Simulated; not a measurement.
# The cost of calculations on C3H7FO

C3H7FO (SMILES [OH2+]CC[CH]F) has 12 atoms, and is taken here with a charge of +1 and with spin multiplicity 2. A run at the CCSD(T)/def2-SVP level (105 basis functions) finished in 60 s, on 2 threads of an Intel Xeon at 2.5 GHz (Skylake/Cascade Lake). Every run below took under five minutes.

Neighbour distances include: C–F 1.38 Å, C–O 1.51 Å, C–C 1.48 to 1.51 Å, O–H 0.98 to 1.00 Å. Single points, run with an electronic-structure code. Settings: unrestricted. Each run used 2 threads of an Intel Xeon at 2.5 GHz (Skylake/Cascade Lake).
- MP2 (def2-TZVPP, 253 functions; 5 frozen orbitals): 18 s; energy −292.74672 hartree, correlation energy −0.96732 hartree
- CCSD(T) (def2-SVP, 105 functions; 5 frozen orbitals): 60 s; energy −292.26485 hartree, correlation energy −0.83346 hartree

No cost ratio is given, since the runs differ in settings.

Another geometry was used too. Neighbour distances include: C–F 1.36 Å, C–O 1.47 Å, C–C 1.48 to 1.53 Å, O–H 0.98 to 1.00 Å. Single point, run with an electronic-structure code. Settings: def2-SVP (105 functions); unrestricted; no search from other starts. r²SCAN-D4 took 5.1 s on 2 threads of an Intel Xeon at 2.5 GHz (Skylake/Cascade Lake). Result: energy −292.86044 hartree.

The CCSD(T)/def2-SVP run was launched with `dft run input.yaml --threads 2 --pin off --max-ram 4350MiB --events-out events.jsonl --progress --plain --runs-dir runs`.

Each time is the wall time of a single run on a host shared with other jobs, which makes it rough. The program was a development build of December 2026, and later builds may differ in speed. Unless noted, its times include a search for a lower state from other starts. Results belong to these settings; their convergence is not shown here.
